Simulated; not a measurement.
# InAlF4: results and run times by method

The system is a periodic cell of composition InAlF4. A run at the HSE06 level (6 atoms, 6×6×4 k mesh) took 18 min, on 1 thread of an Arm Neoverse V1.

Cell: 6 atoms, edges of 3.699, 3.699 and 6.645 Å, angles of 90.1°, 90.1° and 90.2°, 15.16 Å³ per atom. Single points, computed with an electronic-structure code. Settings: a 6×6×4 k mesh; no spin polarisation. Hardware for each run: 1 thread of an Arm Neoverse V1.

| Method | Basis | Gap (eV) | Pressure (GPa) | Largest force (eV/Å) | Wall time | Notes |
| --- | --- | --- | --- | --- | --- | --- |
| PBE | PAW, 420 eV | 2.86 | – | – | 16 s | started from an earlier run; also analysis of states |
| r²SCAN | PAW, 500 eV | 3.08 | −3.8 | 0.249 | 29 s | also forces and stress |
| HSE06 | PAW, 420 eV | 3.48 | −2.6 | 0.375 | 18 min | also forces, stress, bands on a path, DOS and populations |

No ratio to PBE is drawn for r²SCAN or HSE06, since the runs differ in settings. From PBE to HSE06 the gap goes from 2.86 to 3.48 eV.

The HSE06 run was launched with `dft run input.yaml --threads 1 --pin off --max-ram 2560MiB --backend cpu --events-out ev --progress --plain --runs-dir out`.

Each time is the wall time of a single run on a shared host, where other jobs can slow it. The program was a development build of December 2026, and later builds may differ in speed. Gaps are read on the k mesh, which can miss the band edges. Results belong to these settings; their convergence is not shown here.
